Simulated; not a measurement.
# How long does RPA@PBE take for C21H15N3?

C21H15N3 (SMILES c1ccc(-c2nc(-c3ccccc3)nc(-c3ccccc3)n2)cc1) has 39 atoms, and is taken here as neutral and with spin multiplicity 1. A run at the RPA@PBE/def2-SVP level (411 basis functions) needed 9.0 s, on one NVIDIA H100 GPU and 2 threads of an AMD EPYC 7R13 (Zen 3), building on an earlier run. Every run below took under a minute.

Neighbour distances: C–N 1.34 Å, C–C 1.39 to 1.48 Å, C–H 1.09 Å. Single points, run with an electronic-structure code. Settings: no search from other starts. Each run used one NVIDIA H100 GPU and 2 threads of an AMD EPYC 7R13 (Zen 3).

| Method | Basis | Energy (hartree) | Correlation energy (hartree) | HOMO–LUMO gap (eV) | Wall time | Notes |
| --- | --- | --- | --- | --- | --- | --- |
| BLYP-D4 | def2-TZVP (834 functions) | −973.64843 | – | 3.29 | 8.0 s | density fitting; started from an earlier run |
| PBE-D4 | def2-TZVP (834 functions) | −972.73747 | – | 3.24 | 11 s | density fitting; started from an earlier run; also forces |
| r²SCAN-D4 | def2-TZVP (834 functions) | −973.37199 | – | 3.65 | 15 s | density fitting; started from an earlier run; also forces |
| HF | STO-3G (135 functions) | −955.42382 | – | 11.78 | 4.6 s |  |
| PBE0-D4 | def2-TZVP (834 functions) | −972.79724 | – | 5.15 | 10 s | density fitting; started from an earlier run |
| r²SCANh-D4 | def2-TZVP (834 functions) | −973.32191 | – | 4.35 | 10 s | density fitting; started from an earlier run |
| ωB97M-V | def2-TZVP (834 functions) | −973.55773 | – | 9.06 | 13 s | density fitting; started from an earlier run |
| MP2 | def2-SVP (411 functions) | −969.81352 | −3.16611 | – | 8.0 s | 24 frozen orbitals; started from an earlier run |
| RPA@PBE | def2-SVP (411 functions) | −971.34359 | −4.86904 | – | 9.0 s | 24 frozen orbitals; started from an earlier run |

No ratio to PBE-D4/def2-TZVP is drawn for the higher levels, because of different settings or a start from an earlier run.

The RPA@PBE/def2-SVP run was launched with `dft run in.yaml --threads 2 --pin off --events-out ev --progress --plain --max-ram 32768MiB --backend cuda --devices 0, --max-vram 18GiB`.

Each time is the wall time of a single run on a host shared with other jobs, which makes it rough. Other jobs may have used the GPU too. The times of the program are those of a development build of December 2026. Results belong to these settings; their convergence is not shown here.
